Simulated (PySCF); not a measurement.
# How long does PBE0 take for C5H10O3Si?

C5H10O3Si (SMILES C#C[SiH](OC)OCOC) has 19 atoms, and is taken here as neutral and with spin multiplicity 1. An NMR calculation at the PBE0/pcSseg-1 level (210 basis functions) needed 36 s in PySCF, on 1 thread of an Arm Neoverse V1.

Neighbour distances include: Si–O 1.65 Å, Si–C 1.84 Å, C–O 1.38 to 1.41 Å, C–C 1.22 Å. NMR calculations, computed with PySCF 2.14.0 (with in-house routines). Settings: pcSseg-1 (210 functions); density fitting. Each run used 1 thread of an Arm Neoverse V1.

| Method | Mean C shielding (ppm) | Mean H shielding (ppm) | HOMO–LUMO gap (eV) | Wall time | Notes |
| --- | --- | --- | --- | --- | --- |
| KT3 | 109.4 | 27.44 | 5.36 | 54 s |  |
| PBE0 | 106.0 | 27.30 | 7.71 | 36 s | continuum solvent, dichloromethane |

No ratio is drawn from the two times, since the runs differ in settings.

Each time is the wall time of a single run on a host shared with other jobs, which makes it rough. The results hold for the settings shown, and need not be converged.
